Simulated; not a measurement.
C4CrO4: results and run times by method

C4CrO4 has 9 atoms, and is taken here with a charge of −1 and with spin multiplicity 4, which need not be its ground state. A geometry optimisation at the B3LYP/def2-TZVPD level (356 basis functions) took 33 min, on 4 threads of an Intel Xeon Platinum 8259CL (Cascade Lake).

Neighbour distances at the start: Cr–C 1.89 to 1.91 Å, C–O 1.15 to 1.19 Å. Geometry optimisations, computed with an electronic-structure code. Settings: def2-TZVPD (356 functions); unrestricted. Hardware for each run: 4 threads of an Intel Xeon Platinum 8259CL (Cascade Lake).

Method  Energy (hartree)  Wall time
B3LYP   −1498.09208       33 min
PBE0    −1497.34344       29 min

No cost ratio is given, because of possibly different numbers of steps.

The B3LYP run was launched with:
    dft run input.yaml --threads 4 --pin off --max-ram 10240MiB --backend cpu --events-out ev --progress --plain --runs-dir out

Each time is the wall time of a single run on a shared host, where other jobs can slow it. The times of the program are those of a development build of December 2026. Unless noted, its times include a search for a lower state from other starts. Results belong to these settings; their convergence is not shown here.
